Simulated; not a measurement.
# C4H10OSSi at 2 levels of theory: results, times and hardware

C4H10OSSi (SMILES COC1CCS[SiH2]1) has 17 atoms, and is taken here as neutral and with spin multiplicity 1. A run at the r²SCAN-D4/def2-SVP level (156 basis functions) finished in 2.3 s, on 2 threads of an Intel Xeon Platinum 8559C (Emerald Rapids).

Neighbour distances include: Si–S 2.14 Å, C–S 1.84 Å, Si–C 1.91 Å, C–O 1.41 Å. Single points, run with an electronic-structure code. Each run used 2 threads of an Intel Xeon Platinum 8559C (Emerald Rapids).

| Method | Basis | Energy (hartree) | Wall time | Notes |
| --- | --- | --- | --- | --- |
| r²SCAN-D4 | def2-SVP (156 functions) | −920.77992 | 2.3 s | no search from other starts |
| HF | STO-3G (53 functions) | −908.12292 | 0.32 s |  |

No ratio is drawn from the two times, since the runs differ in settings.

The r²SCAN-D4/def2-SVP run was launched with `dft run input.yaml --threads 2 --pin off --max-ram 5220MiB --events-out events.jsonl --progress --plain --runs-dir runs`.

Times are wall-clock times, each measured once on a shared host, where other jobs can slow it. The times of the program are those of a development build of December 2026. Unless noted, its times include a search for a lower state from other starts. Results belong to these settings; their convergence is not shown here.
